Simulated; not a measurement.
# Zr7O15: results and run times by method

The system is a supercell of composition Zr7O15 with a charge of −1 per cell. A run at the HSE06 level (22 atoms, 1×1×1 shifted k mesh) took 34 s, on 8 threads of an Arm Neoverse V1, building on an earlier run. Every run below took under a minute.

Cell: 22 atoms, edges of 7.358 Å, angles of 121°, 121° and 88.2°, 12.60 Å³ per atom. Single points with forces, computed with an electronic-structure code. Settings: a 1×1×1 shifted k mesh; spin-polarised; total moment held. Each run used 8 threads of an Arm Neoverse V1.
- PBE (plane waves to 550 eV with PAW (an earlier set)): 5.2 s; gap 0.32 eV, largest force 0.029 eV/Å, net moment 1.00 μB
- r²SCAN (plane waves to 500 eV with PAW (an earlier set)): 9.3 s; gap 0.59 eV, largest force 0.397 eV/Å, net moment 1.00 μB
- HSE06 (plane waves to 420 eV with PAW (an earlier set); started from an earlier run; also populations, field gradients and analysis of states): 34 s; gap 1.77 eV, largest force 0.792 eV/Å, net moment 1.00 μB

No ratio to PBE is drawn for r²SCAN or HSE06, since the runs differ in settings. At one k point in this cell, the results of HSE06 may be off.

The HSE06 run was launched with `dft run input.yaml --threads 8 --pin off --max-ram 18841MiB --backend cpu --events-out ev --progress --plain --runs-dir out`.

Each time is the wall time of a single run on a host shared with other jobs, which makes it rough. The times of the program are those of a development build of December 2026. With spin, its times can include a search for a lower state. Gaps lie between the cell's highest filled and lowest empty level on the k mesh. The 1×1×1 mesh is coarse, and a denser one would cost more. Results belong to these settings; their convergence is not shown here.
